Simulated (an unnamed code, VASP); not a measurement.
# Sn10Ge8: results and run times by method

The system is an interface cell of composition Sn10Ge8. A run at the HSE06 level (18 atoms, 4×4×1 k mesh) finished in 46 s in the unnamed code, on one NVIDIA H100 GPU and 4 threads of an AMD EPYC 7R13 (Zen 3).

Cell: 18 atoms, edges of 4.624, 4.624 and 31.256 Å, angles of 90°, 90° and 120°. Single point with forces, populations, fields on a grid and analysis of states, run with the unnamed code. Settings: plane waves to 420 eV with PAW; a 4×4×1 k mesh; no spin polarisation. HSE06 took 46 s on one NVIDIA H100 GPU and 4 threads of an AMD EPYC 7R13 (Zen 3). Result: gap 0.21 eV, largest force 0.145 eV/Å.

The cell is the same as above. Single point with forces and stress, computed with VASP 6.6.1. Settings: plane waves to 410 eV with PAW (Ge_d, Sn_d); a 6×6×1 k mesh; no spin polarisation. PBEsol result: no gap, largest force 0.015 eV/Å.

The HSE06 run was launched with `dft run in.yaml --threads 4 --pin off --max-ram 38950MiB --runs-dir r --events-out ev --progress --plain --backend cuda --devices 0, --max-vram 37GiB`.

Each time is the wall time of a single run on a host shared with other jobs, which makes it rough. Other jobs may have used the GPU too. The unnamed code was a development build of December 2026, and later builds may differ in speed. Gaps lie between the cell's highest filled and lowest empty level on the k mesh. Results belong to these settings; their convergence is not shown here.
